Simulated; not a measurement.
# Timings for Si11N15F: PBE, HSE06 and more

The system is a supercell of composition Si11N15F. A run at the HSE06 level (27 atoms, 1×1×1 shifted k mesh) needed 25 s, on 8 threads of an Intel Xeon Platinum 8488C (Sapphire Rapids), building on an earlier run. Every run below took under a minute.

Cell: 27 atoms, edges of 7.663, 7.663 and 5.852 Å, angles of 90°, 90° and 120°, 11.02 Å³ per atom. Single points with forces, computed with an electronic-structure code. Settings: a 1×1×1 shifted k mesh; spin-polarised; total moment held. Each one ran with 8 threads of an Intel Xeon Platinum 8488C (Sapphire Rapids).

| Method | Basis | Gap (eV) | Largest force (eV/Å) | Net moment (μB) | Wall time | Notes |
| --- | --- | --- | --- | --- | --- | --- |
| LDA | PAW (an earlier set), 420 eV | 0.33 | 0.416 | 2.00 | 2.8 s |  |
| PBE | PAW (an earlier set), 550 eV | 0.39 | 0.037 | 2.00 | 3.4 s |  |
| r²SCAN | PAW (an earlier set), 500 eV | 0.59 | 0.536 | 2.00 | 6.1 s |  |
| HSE06 | PAW (an earlier set), 420 eV | 1.44 | 0.974 | 2.00 | 25 s | started from an earlier run; also populations, field gradients and analysis of states |

No ratio to PBE is drawn for r²SCAN or HSE06, since the runs differ in settings. From LDA to HSE06 the gap goes from 0.33 to 1.44 eV. At one k point in this cell, the results of HSE06 may be off.

The HSE06 run was launched with `dft run input.yaml --threads 8 --pin off --max-ram 18841MiB --backend cpu --events-out ev --progress --plain --runs-dir out`.

Each time is the wall time of a single run on a host shared with other jobs, which makes it rough. The program was a development build of December 2026, and later builds may differ in speed. With spin, its times can include a search for a lower state. Gaps lie between the cell's highest filled and lowest empty level on the k mesh. The 1×1×1 mesh is coarse, and a denser one would cost more. The results hold for the settings shown, and need not be converged.
